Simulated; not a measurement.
# What PBEsol and PBE0 cost for SiC

The system is a periodic cell of composition SiC. A run at the PBE0 level (96 atoms, 1×1×1 shifted k mesh) took 23 s, on one NVIDIA GB300 GPU and 8 threads of an Arm Neoverse V2.

Cell: 96 atoms, space group P1, edges of 9.234, 10.663 and 10.076 Å, angles of 90°, 10.33 Å³ per atom. Single points with forces, populations and analysis of states, run with an electronic-structure code. Settings: plane waves to 420 eV with PAW; a 1×1×1 shifted k mesh; no spin polarisation; symmetry off. Each one ran with one NVIDIA GB300 GPU and 8 threads of an Arm Neoverse V2.
- PBEsol (also stress): 3.4 s; gap 2.52 eV, largest force 4.934 eV/Å
- PBE0: 23 s; largest force 5.212 eV/Å

No ratio is drawn from the two times, since the runs differ in settings. At one k point in this cell, the results of PBE0 may be off. The forces show that the atoms are well away from equilibrium.

Each time is the wall time of a single run on a shared host, where other jobs can slow it. Other jobs may have used the GPU too. The program was a development build of December 2026, and later builds may differ in speed. Gaps are read on the k mesh, which can miss the band edges. Results belong to these settings; their convergence is not shown here.
